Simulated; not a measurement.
# BH4SO2F at 2 levels of theory: results, times and hardware

BH4SO2F has 9 atoms, and is taken here as neutral and with spin multiplicity 1. A geometry optimisation at the PBE0/def2-SVP level (94 basis functions) needed 22 s, on 2 threads of an Arm Neoverse V2.

Neighbour distances at the start include: B–S 1.88 Å, B–O 1.35 to 1.36 Å, S–H 1.35 Å, F–H 0.91 Å. No bond of normal length joins BH3SO2 and HF, which come within 2.61 Å. Geometry optimisation, computed with an electronic-structure code. Settings: def2-SVP (94 functions). PBE0 took 22 s on 2 threads of an Arm Neoverse V2. Result: energy −675.11604 hartree, dipole 1.87 D.

Neighbour distances at the start include: B–S 1.88 Å, B–O 1.34 to 1.35 Å, S–H 1.33 Å, F–H 0.90 Å. No bond of normal length joins BH3SO2 and HF, which come within 2.66 Å. Geometry optimisation, computed with an electronic-structure code. Settings: def2-SVP (94 functions); unrestricted. HF took 48 s on 2 threads of an Arm Neoverse V1. Result: energy −673.51803 hartree, dipole 1.11 D.

The PBE0 run was launched with `dft run input.yaml --threads 2 --pin off --max-ram 3072MiB --backend cpu --events-out ev --progress --plain --runs-dir out`.

Times are wall-clock times, each measured once on a host shared with other jobs, which makes it rough. The program was a development build of December 2026, and later builds may differ in speed. Unless noted, its times include a search for a lower state from other starts. The results hold for the settings shown, and need not be converged.
